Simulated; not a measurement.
# How long does r²SCAN take for SnSiNH2F?

SnSiNH2F (SMILES F[SiH]=[N+]=[SnH-]) has 6 atoms, and is taken here as neutral and with spin multiplicity 1. A run at the r²SCAN-D4/def2-SVP level (82 basis functions) needed 1.5 s, on 2 threads of an AMD EPYC 7R43 (Zen 3). Every run below took under ten seconds.

Neighbour distances include: Sn–N 2.03 Å, Si–F 1.61 Å, Si–N 1.61 Å, Sn–H 1.88 Å. Single points, computed with an electronic-structure code. Each run used 2 threads of an AMD EPYC 7R43 (Zen 3).
- r²SCAN-D4 (def2-SVP, 82 functions; no search from other starts; core potential): 1.5 s; energy −659.36914 hartree, HOMO–LUMO gap 2.63 eV
- HF (STO-3G, 48 functions): 0.55 s; energy −6401.73378 hartree

No cost ratio is given, since the runs differ in settings.

The r²SCAN-D4/def2-SVP run was launched with `dft run input.yaml --threads 2 --pin off --max-ram 4350MiB --events-out events.jsonl --progress --plain --runs-dir runs`.

Each time is the wall time of a single run on a shared host, where other jobs can slow it. The times of the program are those of a development build of December 2026. Unless noted, its times include a search for a lower state from other starts. The results hold for the settings shown, and need not be converged.
